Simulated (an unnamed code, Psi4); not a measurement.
# The cost of calculations on SnH3Se

SnH3Se has 5 atoms, and is taken here with a charge of +1 and with spin multiplicity 1. A run at the CCSD(T)/def2-TZVPP level (140 basis functions) took 12 s in the unnamed code, on 2 threads of an Arm Neoverse V2.

Neighbour distances: Sn–Se 2.42 Å, Sn–H 1.68 to 1.69 Å, Se–H 1.47 Å. Single points, computed with the unnamed code. Settings: def2-TZVPP (140 functions); core potential. Hardware for each run: 2 threads of an Arm Neoverse V2.

| Method | Energy (hartree) | Correlation energy (hartree) | HOMO–LUMO gap (eV) | Wall time | Notes |
| --- | --- | --- | --- | --- | --- |
| PBE-D4 | −2617.01619 | – | – | 1.4 s |  |
| r²SCAN-D4 | −2617.44729 | – | – | 3.3 s |  |
| B3LYP-D4 | −2617.49650 | – | – | 2.1 s |  |
| PBE0-D4 | −2617.10184 | – | 4.81 | 1.9 s |  |
| ωB97M-V | −2617.18371 | – | – | 8.0 s |  |
| CCSD(T) | −2615.29918 | −0.60998 | – | 12 s | 13 frozen orbitals |

On like hardware and at like settings, r²SCAN-D4 took about 2.2 times as long as PBE-D4, ωB97M-V about 5.5 times and CCSD(T) about 7.9 times.

Another geometry was used too. Neighbour distances: Sn–Se 2.54 Å, Sn–H 1.72 to 1.73 Å, Se–H 1.47 Å. Single points with forces, run with Psi4 1.11. Settings: def2-TZVP (116 functions); core potential.

| Method | Energy (hartree) | HOMO–LUMO gap (eV) |
| --- | --- | --- |
| revPBE | −2617.20725 | 1.53 |
| r²SCAN | −2617.41634 | 1.72 |
| PBE0 | −2617.06758 | 3.09 |

The CCSD(T)/def2-TZVPP run was launched with `dft run in.yaml --threads 2 --pin off --events-out ev --progress --plain --max-ram 4352MiB`.

Each time is the wall time of a single run on a host shared with other jobs, which makes it rough. The times of the unnamed code are those of a development build of December 2026. Unless noted, its times include a search for a lower state from other starts. Results belong to these settings; their convergence is not shown here.
